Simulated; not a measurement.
GaSi2H7S: results and run times by method

GaSi2H7S has 11 atoms, and is taken here with a charge of +1 and with spin multiplicity 2. A run at the B97M-V/aug-pcseg-2 level (370 basis functions) needed 25 s, on 4 threads of an AMD EPYC 9R45 (Zen 5).

Neighbour distances include: Ga–S 2.20 Å, Si–S 2.15 Å, Si–Si 2.35 Å, Ga–H 1.56 Å. Single point with forces, run with an electronic-structure code. Settings: 6-31G* (100 functions); unrestricted; scalar-relativistic. SVWN5 took 1.1 s on 4 threads of an AMD EPYC 9R45 (Zen 5). Result: energy −2916.10388 hartree.

Another geometry was used too. Neighbour distances include: Ga–S 2.21 Å, Si–S 2.03 Å, Si–Si 2.40 Å, Ga–H 1.60 to 1.70 Å. The geometry need not be a minimum. Single point, run with an electronic-structure code. Settings: aug-pcseg-2 (370 functions); unrestricted. B97M-V took 25 s on 4 threads of an AMD EPYC 9R45 (Zen 5). Result: energy −2905.35755 hartree.

The B97M-V/aug-pcseg-2 run was launched with:
    dft run in.yaml --threads 4 --pin off --events-out ev --progress --plain --max-ram 10444MiB

Times are wall-clock times, each measured once on a host shared with other jobs, which makes it rough. The program was a development build of December 2026, and later builds may differ in speed. Unless noted, its times include a search for a lower state from other starts. The results hold for the settings shown, and need not be converged.
